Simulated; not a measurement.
The cost of calculations on CHAlCaFO

CHAlCaFO has 6 atoms, and is taken here with a charge of −1 and with spin multiplicity 1. A run at the r²SCAN-D4/def2-SVPD level (125 basis functions) finished in 3.6 s, on 2 threads of an Arm Neoverse V1. Every run below took under ten seconds.

Neighbour distances include: Ca–Al 2.80 Å, Ca–O 1.94 Å, Ca–C 2.29 Å, Al–F 1.78 Å. Single points, computed with an electronic-structure code. Each run used 2 threads of an Arm Neoverse V1.

Method     Basis                      Energy (hartree)  Wall time  Notes
r²SCAN-D4  def2-SVPD (125 functions)  −1133.37273       3.6 s      no search from other starts
HF         STO-3G (38 functions)      −1118.53994       0.22 s

No cost ratio is given, since the runs differ in settings.

The r²SCAN-D4/def2-SVPD run was launched with:
    dft run input.yaml --threads 2 --pin off --max-ram 4350MiB --events-out events.jsonl --progress --plain --runs-dir runs

Each time is the wall time of a single run on a host shared with other jobs, which makes it rough. The program was a development build of December 2026, and later builds may differ in speed. Unless noted, its times include a search for a lower state from other starts. Results belong to these settings; their convergence is not shown here.
